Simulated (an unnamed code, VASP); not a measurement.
# Timings for TaN: PBE, HSE06 and more

The system is a crystal of composition TaN. A run at the HSE06 level (4 atoms, 4×4×4 k mesh) finished in 2.0 min in the unnamed code, on 2 threads of an Arm Neoverse V2.

Cell: 4 atoms, space group P4_2/mmc, edges of 3.663, 3.663 and 4.560 Å, angles of 90°, 15.30 Å³ per atom. Single points with forces and stress, run with the unnamed code. Settings: no spin polarisation. Hardware for each run: 2 threads of an Arm Neoverse V2.

| Method | Basis | k mesh | Gap (eV) | Pressure (GPa) | Wall time | Notes |
| --- | --- | --- | --- | --- | --- | --- |
| PBE | norm-conserving potentials, 1240 eV | 7×7×6 | none | −19.5 | 7.7 s |  |
| r²SCAN | PAW, 500 eV | 4×4×4 | none | −23.0 | 6.1 s | also bands on a path and fields on a grid |
| HSE06 | PAW, 420 eV | 4×4×4 | none | −24.7 | 2.0 min | also bands on a path |
| PBE0 | PAW, 420 eV | 4×4×4 | none | −24.8 | 26 s |  |
| r²SCAN0 | PAW, 500 eV | 4×4×4 | none | −26.5 | 29 s |  |

No ratio to PBE is drawn for the higher levels, since the runs differ in settings.

The cell is the same as above. Single points with forces and stress, run with VASP 6.6.1. Settings: plane waves to 520 eV with PAW (N, Ta_pv); no spin polarisation.

| Method | k mesh | Gap (eV) | Pressure (GPa) | Hardware |
| --- | --- | --- | --- | --- |
| PBE | 7×7×6 | none | −19.5 | 1 MPI rank, AMD EPYC 7R43 (Zen 3) |
| r²SCAN | 4×4×4 | none | −22.3 | 1 MPI rank, Intel Xeon Platinum 8488C (Sapphire Rapids) |
| B3LYP | 4×4×4 | none | −18.1 | 1 MPI rank, AMD EPYC (Zen 5) |

The HSE06 run was launched with `dft run input.yaml --threads 2 --pin off --max-ram 5632MiB --backend cpu --events-out ev --progress --plain --runs-dir out`.

Each time is the wall time of a single run on a shared host, where other jobs can slow it. The unnamed code was a development build of December 2026, and later builds may differ in speed. The results hold for the settings shown, and need not be converged.
